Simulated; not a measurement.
# What PBE and r²SCAN cost for Nb3Si2O

The system is a crystal of composition Nb3Si2O. A run at the r²SCAN level (12 atoms, 10×6×4 k mesh) needed 5.3 min, on 1 thread of an Intel Xeon 6975P-C (Granite Rapids).

Cell: 12 atoms, space group Pmc2_1, edges of 3.431, 6.873 and 7.532 Å, angles of 90°, 14.80 Å³ per atom. Single points with forces and stress, run with an electronic-structure code. Settings: no spin polarisation. Hardware for each run: 1 thread of an Intel Xeon 6975P-C (Granite Rapids).

| Method | Basis | k mesh | Gap (eV) | Pressure (GPa) | Largest force (eV/Å) | Wall time | Notes |
| --- | --- | --- | --- | --- | --- | --- | --- |
| PBE | PAW, 420 eV | 6×4×4 | none | 0.1 | 0.053 | 16 s |  |
| r²SCAN | PAW, 500 eV | 10×6×4 | none | −1.8 | 0.127 | 5.3 min | also bands on a path, DOS, populations and fields on a grid |

No cost ratio is given, since the runs differ in settings.

The r²SCAN run was launched with `dft run input.yaml --threads 1 --pin off --max-ram 2560MiB --backend cpu --events-out ev --progress --plain --runs-dir out`.

Times are wall-clock times, each measured once on a shared host, where other jobs can slow it. The times of the program are those of a development build of December 2026. The results hold for the settings shown, and need not be converged.
